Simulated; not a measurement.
# The cost of calculations on AlN2H2F

AlN2H2F has 6 atoms, and is taken here as neutral and with spin multiplicity 1. A run at the r²SCAN-D4/def2-SVP level (70 basis functions) finished in 2.9 s, on 1 thread of an AMD EPYC (Zen 3). Every run below took under ten seconds.

Neighbour distances: Al–F 1.65 Å, Al–N 2.12 to 2.13 Å, N–N 1.11 Å, Al–H 1.54 Å. Single points, run with an electronic-structure code. Hardware for each run: 1 thread of an AMD EPYC (Zen 3).
- r²SCAN-D4 (def2-SVP, 70 functions; no search from other starts): 2.9 s; energy −452.64751 hartree, HOMO–LUMO gap 3.88 eV
- HF (STO-3G, 26 functions): 0.38 s; energy −445.69087 hartree

No ratio is drawn from the two times, since the runs differ in settings.

The r²SCAN-D4/def2-SVP run was launched with `dft run input.yaml --threads 1 --pin off --max-ram 2610MiB --events-out events.jsonl --progress --plain --runs-dir runs`.

Times are wall-clock times, each measured once on a shared host, where other jobs can slow it. The times of the program are those of a development build of December 2026. Unless noted, its times include a search for a lower state from other starts. Results belong to these settings; their convergence is not shown here.
